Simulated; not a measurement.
# Timings for C2H6Al2: HF and r²SCAN

C2H6Al2 (SMILES C=[CH][Al+][AlH3-]) has 10 atoms, and is taken here as neutral and with spin multiplicity 1. A run at the r²SCAN-D4/def2-SVP level (94 basis functions) took 6.0 s, on 1 thread of an AMD EPYC (Zen 3).

Neighbour distances include: Al–Al 2.55 Å, Al–C 2.00 Å, C–C 1.34 Å, Al–H 1.59 Å. Single points, computed with an electronic-structure code. Each run used 1 thread of an AMD EPYC (Zen 3).

| Method | Basis | Energy (hartree) | Wall time | Notes |
| --- | --- | --- | --- | --- |
| r²SCAN-D4 | def2-SVP (94 functions) | −564.27310 | 6.0 s | no search from other starts |
| HF | STO-3G (34 functions) | −556.22429 | 0.85 s |  |

No ratio is drawn from the two times, since the runs differ in settings.

The r²SCAN-D4/def2-SVP run was launched with `dft run input.yaml --threads 1 --pin off --max-ram 2610MiB --events-out events.jsonl --progress --plain --runs-dir runs`.

Times are wall-clock times, each measured once on a shared host, where other jobs can slow it. The program was a development build of December 2026, and later builds may differ in speed. Unless noted, its times include a search for a lower state from other starts. Results belong to these settings; their convergence is not shown here.
